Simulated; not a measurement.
# How long does CCSD(T) take for C3H10GeOS?

C3H10GeOS (SMILES CCSC[O][GeH3]) has 16 atoms, and is taken here as neutral and with spin multiplicity 1. A run at the CCSD(T)/def2-SVP level (156 basis functions) needed 49 s, on 4 threads of an Arm Neoverse V1. Every run below took under a minute.

Neighbour distances include: Ge–O 1.81 Å, C–S 1.83 Å, C–O 1.39 Å, C–C 1.52 Å. Single points, computed with an electronic-structure code. Each one ran with 4 threads of an Arm Neoverse V1.

| Method | Basis | Energy (hartree) | Correlation energy (hartree) | Wall time | Notes |
| --- | --- | --- | --- | --- | --- |
| MP2 | def2-TZVPP (354 functions) | −2668.47993 | −1.20548 | 11 s | 18 frozen orbitals |
| CCSD(T) | def2-SVP (156 functions) | −2667.72711 | −1.08021 | 49 s | 18 frozen orbitals |

No ratio is drawn from the two times, since the runs differ in settings.

Another geometry was used too. Neighbour distances include: Ge–O 1.78 Å, C–S 1.82 to 1.83 Å, C–O 1.38 Å, C–C 1.52 Å. Single point, computed with an electronic-structure code. Settings: def2-SVP (156 functions); no search from other starts. r²SCAN-D4 took 2.4 s on 4 threads of an Arm Neoverse V1. Result: energy −2670.07520 hartree.

The CCSD(T)/def2-SVP run was launched with `dft run input.yaml --threads 4 --pin off --max-ram 7830MiB --events-out events.jsonl --progress --plain --runs-dir runs`.

Each time is the wall time of a single run on a host shared with other jobs, which makes it rough. The program was a development build of December 2026, and later builds may differ in speed. Unless noted, its times include a search for a lower state from other starts. The results hold for the settings shown, and need not be converged.
